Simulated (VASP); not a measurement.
# What PBE and r²SCAN cost for GdNiSb

The system is a crystal of composition GdNiSb. A run at the r²SCAN level (3 atoms, 10×10×10 k mesh) finished in 18 min in VASP, with 1 MPI rank on an Intel Xeon Platinum 8559C (Emerald Rapids).

Cell: 3 atoms, space group F-43m, edges of 4.507 Å, angles of 60°, 21.59 Å³ per atom. Single points with populations, computed with VASP 6.6.1. Settings: spin-polarised.

| Method | Basis | k mesh | Gap (eV) | Pressure (GPa) | Net moment (μB) | Wall time | Hardware | Notes |
| --- | --- | --- | --- | --- | --- | --- | --- | --- |
| PBE | PAW (Gd, Ni, Sb), 600 eV | 6×6×6 | 0.27 | 1.5 | 7.00 | 95 s | 1 MPI rank, AMD EPYC 7R13 (Zen 3) | also fields on a grid |
| r²SCAN | PAW (Gd, Ni, Sb), 800 eV | 10×10×10 | 0.27 | 0.1 | 7.00 | 18 min | 1 MPI rank, Intel Xeon Platinum 8559C (Emerald Rapids) |  |

No cost ratio is given, since the runs differ in hardware and settings. The time of r²SCAN includes a first step with PBE, which took 5.2 min.

Each step of the r²SCAN run was launched with `mpirun -np 1 vasp_std > vasp.out`.

Times are wall-clock times, each measured once on a host shared with other jobs, which makes it rough. Gaps are read on the k mesh, which can miss the band edges. Results belong to these settings; their convergence is not shown here.
